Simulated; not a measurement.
# Timings for C2H5Ge: HF and r²SCAN

C2H5Ge (SMILES C[CH]=[GeH]) has 8 atoms, and is taken here as neutral and with spin multiplicity 2. A run at the r²SCAN-D4/def2-SVP level (85 basis functions) took 3.6 s, on 2 threads of an Arm Neoverse V1. Every run below took under ten seconds.

Neighbour distances: Ge–C 1.94 Å, C–C 1.48 Å, Ge–H 1.62 Å, C–H 1.09 Å. Single points, computed with an electronic-structure code. Settings: unrestricted. Each one ran with 2 threads of an Arm Neoverse V1.

| Method | Basis | Energy (hartree) | Wall time | Notes |
| --- | --- | --- | --- | --- |
| r²SCAN-D4 | def2-SVP (85 functions) | −2155.75425 | 3.6 s | no search from other starts |
| HF | STO-3G (33 functions) | −2129.36955 | 0.36 s |  |

No ratio is drawn from the two times, since the runs differ in settings. ⟨S²⟩ of the unrestricted determinant reaches 0.97, against 0.75 for a pure spin state.

The r²SCAN-D4/def2-SVP run was launched with `dft run input.yaml --threads 2 --pin off --max-ram 4350MiB --events-out events.jsonl --progress --plain --runs-dir runs`.

Each time is the wall time of a single run on a host shared with other jobs, which makes it rough. The times of the program are those of a development build of December 2026. Unless noted, its times include a search for a lower state from other starts. The results hold for the settings shown, and need not be converged.
